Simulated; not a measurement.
# AlB2H5 at 8 levels of theory: results, times and hardware

AlB2H5 has 8 atoms, and is taken here with a charge of +1 and with spin multiplicity 2. A run at the CCSD(T)/def2-TZVPP level (174 basis functions) took 61 s, on 2 threads of an Arm Neoverse V1. Every run below took under five minutes.

Neighbour distances: Al–B 2.15 to 2.35 Å, B–B 1.53 Å, Al–H 1.58 to 1.59 Å, B–H 1.18 to 1.23 Å. Single points, computed with an electronic-structure code. Settings: unrestricted. Each run used 2 threads of an Arm Neoverse V1.

| Method | Basis | Energy (hartree) | Correlation energy (hartree) | Wall time | Notes |
| --- | --- | --- | --- | --- | --- |
| PBE-D4 | def2-TZVPP (174 functions) | −294.51046 | – | 3.6 s |  |
| r²SCAN-D4 | def2-TZVPP (174 functions) | −294.67716 | – | 9.0 s |  |
| B3LYP-D4 | def2-TZVPP (174 functions) | −294.78468 | – | 4.5 s |  |
| PBE0-D4 | def2-TZVPP (174 functions) | −294.54882 | – | 4.4 s |  |
| ωB97M-V | def2-TZVPP (174 functions) | −294.67610 | – | 14 s |  |
| B2PLYP | def2-TZVPP (174 functions) | −294.55916 | – | 7.5 s | 7 frozen orbitals |
| MP2 | def2-QZVPP (334 functions) | −294.11782 | −0.27231 | 24 s | 7 frozen orbitals |
| CCSD(T) | def2-TZVPP (174 functions) | −294.14891 | −0.31361 | 61 s | 7 frozen orbitals |

No ratio to PBE-D4/def2-TZVPP is drawn for the higher levels, because of different settings or searches for a lower state.

The CCSD(T)/def2-TZVPP run was launched with `dft run in.yaml --threads 2 --pin off --events-out ev --progress --plain --max-ram 4352MiB`.

Each time is the wall time of a single run on a host shared with other jobs, which makes it rough. The times of the program are those of a development build of December 2026. Unless noted, its times include a search for a lower state from other starts. The results hold for the settings shown, and need not be converged.
